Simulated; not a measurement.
# What LDA and CCSD(T) cost for C2H10BP

C2H10BP (SMILES C[BH-](C)[PH3+]) has 14 atoms, and is taken here as neutral and with spin multiplicity 1. A run at the CCSD(T)/def2-TZVPP level (275 basis functions) finished in 3.0 min, on 4 threads of an Arm Neoverse V1.

Neighbour distances include: B–P 1.97 Å, B–C 1.61 Å, P–H 1.41 Å, C–H 1.10 Å. Single points, computed with an electronic-structure code. Hardware for each run: 4 threads of an Arm Neoverse V1.

| Method | Basis | Energy (hartree) | Correlation energy (hartree) | HOMO–LUMO gap (eV) | Dipole (D) | Wall time | Notes |
| --- | --- | --- | --- | --- | --- | --- | --- |
| LDA | def2-TZVPP (275 functions) | −446.11074 | – | 5.87 | – | 1.6 s |  |
| BLYP-D4 | def2-TZVPP (275 functions) | −448.41071 | – | 6.04 | – | 2.5 s |  |
| B97M-V | def2-TZVPP (275 functions) | −448.39901 | – | 6.45 | – | 12 s |  |
| r²SCAN-D4 | def2-TZVPP (275 functions) | −448.37760 | – | 6.60 | 3.44 | 6.0 s | also forces |
| HSE06-D4 | def2-TZVPP (275 functions) | −448.19567 | – | 7.38 | – | 3.7 s |  |
| LC-ωPBE | def2-TZVPP (275 functions) | −448.30956 | – | 12.96 | – | 3.1 s |  |
| PBE0-D4 | def2-TZVPP (275 functions) | −448.21127 | – | 8.15 | – | 3.5 s |  |
| PBE-QIDH | def2-TZVPP (275 functions) | −448.10443 | – | – | – | 6.5 s | 8 frozen orbitals |
| MP2 | def2-QZVPP (541 functions) | −447.72875 | −0.70161 | – | – | 30 s | 8 frozen orbitals |
| RPA@PBE | def2-TZVPP (275 functions) | −448.14717 | −1.18191 | – | – | 7.0 s | 8 frozen orbitals |
| CCSD(T) | def2-TZVPP (275 functions) | −447.76130 | −0.74960 | – | – | 3.0 min | 8 frozen orbitals |

On like hardware and at like settings, PBE-QIDH/def2-TZVPP took about 4.0 times as long as LDA/def2-TZVPP, RPA@PBE/def2-TZVPP about 4.4 times and CCSD(T)/def2-TZVPP about 110 times. No ratio to LDA/def2-TZVPP is drawn for r²SCAN-D4/def2-TZVPP or MP2/def2-QZVPP, since the runs differ in settings.

The CCSD(T)/def2-TZVPP run was launched with `dft run in.yaml --threads 4 --pin off --events-out ev --progress --plain --max-ram 10444MiB`.

Each time is the wall time of a single run on a host shared with other jobs, which makes it rough. The program was a development build of December 2026, and later builds may differ in speed. Unless noted, its times include a search for a lower state from other starts. The results hold for the settings shown, and need not be converged.
